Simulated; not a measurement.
The cost of calculations on Mg24SiF47

The system is a supercell of composition Mg24SiF47. A run at the HSE06 level (72 atoms, 1×1×1 shifted k mesh) needed 25 s, on one NVIDIA GB200 GPU and 8 threads of an Arm Neoverse V2.

Cell: 72 atoms, edges of 9.277, 9.277 and 9.187 Å, angles of 90°, 10.98 Å³ per atom. Single point with forces, populations and analysis of states, run with an electronic-structure code. Settings: plane waves to 420 eV with PAW; a 1×1×1 shifted k mesh; spin-polarised; symmetry off; total moment held. HSE06 took 25 s on one NVIDIA GB200 GPU and 8 threads of an Arm Neoverse V2. Result: gap 2.49 eV, largest force 0.139 eV/Å, net moment 1.00 μB.

Starting cell: 72 atoms, edges of 9.277, 9.277 and 9.187 Å, angles of 90°, 10.98 Å³ per atom. Its atoms' positions may differ from those above. Relaxation of the atoms, computed with an electronic-structure code. Further output: populations. Settings: plane waves to 420 eV with PAW; a 1×1×1 shifted k mesh; spin-polarised; symmetry off. PBEsol took 9.0 s on one NVIDIA GB200 GPU and 8 threads of an Arm Neoverse V2. Result: gap 1.25 eV, net moment 3.00 μB.

The HSE06 run was launched with:
    dft run in.yaml --threads 8 --pin off --max-ram 118750MiB --runs-dir r --events-out ev --progress --plain --backend cuda --devices 0, --max-vram 170GiB

Each time is the wall time of a single run on a host shared with other jobs, which makes it rough. Other jobs may have used the GPU too. The times of the program are those of a development build of December 2026. With spin, its times can include a search for a lower state. Gaps lie between the cell's highest filled and lowest empty level on the k mesh. The results hold for the settings shown, and need not be converged.
